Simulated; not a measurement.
# How long does HSE06 take for SrCa7F16?

The system is an interface cell of composition SrCa7F16. A run at the HSE06 level (24 atoms, 4×4×1 k mesh) took 65 s, on 7 threads of an Arm Neoverse V2. Every run below took under five minutes.

Cell: 24 atoms, edges of 3.833, 3.833 and 21.986 Å, angles of 90°. Single point with forces, populations and analysis of states, run with an electronic-structure code. Settings: plane waves to 420 eV with PAW; a 4×4×1 k mesh; no spin polarisation. HSE06 took 65 s on 7 threads of an Arm Neoverse V2. Result: gap 9.35 eV, largest force 0.006 eV/Å.

Another structure of this composition, at the start: 24 atoms, edges of 3.833, 3.833 and 21.981 Å, angles of 90°. Relaxation of the atoms and part of the cell, run with an electronic-structure code. Further output: populations. Settings: plane waves to 420 eV with PAW; a 6×6×1 k mesh; no spin polarisation. PBEsol took 36 s on 7 threads of an Arm Neoverse V2. Result: gap 7.10 eV.

Times are wall-clock times, each measured once on a host shared with other jobs, which makes it rough. The program was a development build of December 2026, and later builds may differ in speed. Gaps lie between the cell's highest filled and lowest empty level on the k mesh. Results belong to these settings; their convergence is not shown here.
